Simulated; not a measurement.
# The cost of calculations on TmSmS2

The system is a crystal of composition TmSmS2. A run at the r²SCAN+U level (4 atoms, 6×6×6 k mesh) took 5.3 min, on 2 threads of an Intel Xeon Platinum 8259CL (Cascade Lake). Every run below took under ten minutes.

Cell: 4 atoms, space group R-3m, edges of 6.876 Å, angles of 32.8°, 21.23 Å³ per atom. Single points with forces and stress, computed with an electronic-structure code.

| Method | Basis | k mesh | Gap (eV) | Pressure (GPa) | Largest force (eV/Å) | Net moment (μB) | Wall time | Hardware | Notes |
| --- | --- | --- | --- | --- | --- | --- | --- | --- | --- |
| PBE | PAW, 420 eV | 8×8×8 | none | 6.1 | – | 4.67 | 44 s | 4 threads, Arm Neoverse V2 | spin-polarised; also populations |
| PBEsol+U | PAW, 420 eV | 6×6×6 | none | 3.2 | 0.500 | – | 2.6 s | 4 threads, AMD EPYC 9R45 (Zen 5) | U = 4 eV on Sm, 4 eV on Tm; no spin polarisation; also populations |
| r²SCAN+U | PAW, 500 eV | 6×6×6 | none | 6.9 | – | 4.00 | 5.3 min | 2 threads, Intel Xeon Platinum 8259CL (Cascade Lake) | U = 2 eV on Sm, 2 eV on Tm; spin-polarised; total moment held |

No ratio to PBE is drawn for r²SCAN+U, since the runs differ in hardware and settings.

The r²SCAN+U run was launched with `dft run input.yaml --threads 2 --pin off --max-ram 5632MiB --backend cpu --events-out ev --progress --plain --runs-dir out`.

Each time is the wall time of a single run on a shared host, where other jobs can slow it. The program was a development build of December 2026, and later builds may differ in speed. With spin, its times can include a search for a lower state. Some runs may not have reached the lowest state. Results belong to these settings; their convergence is not shown here.
